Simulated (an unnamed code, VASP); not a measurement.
# How long does r²SCAN take for LuGaF6?

The system is a crystal of composition LuGaF6. A relaxation of cell and atoms at the r²SCAN+rVV10 level (8 atoms, 6×6×6 k mesh) needed 1.8 min in the unnamed code, on 4 threads of an Arm Neoverse V1.

Starting cell: 8 atoms, space group R-3, edges of 5.634 Å, angles of 58.8°, 15.39 Å³ per atom. Relaxation of cell and atoms, computed with the unnamed code. Settings: plane waves to 500 eV with PAW; a 6×6×6 k mesh; no spin polarisation. r²SCAN+rVV10 took 1.8 min on 4 threads of an Arm Neoverse V1. Result: relaxed volume 13.29 Å³/atom, gap 6.70 eV.

The cell is the same as at the start above. Single point with forces and stress, computed with VASP 6.6.1. Settings: plane waves to 600 eV with PAW (F, Ga_d, Lu); a 6×6×6 k mesh; no spin polarisation; PBEsol. Result: gap 5.86 eV, pressure 0.5 GPa, largest force 0.033 eV/Å.

The r²SCAN+rVV10 run was launched with `dft run input.yaml --threads 4 --pin off --max-ram 4608MiB --backend cpu --events-out ev --progress --plain --runs-dir out`.

Times are wall-clock times, each measured once on a host shared with other jobs, which makes it rough. The times of the unnamed code are those of a development build of December 2026. Gaps are read on the k mesh, which can miss the band edges. Results belong to these settings; their convergence is not shown here.
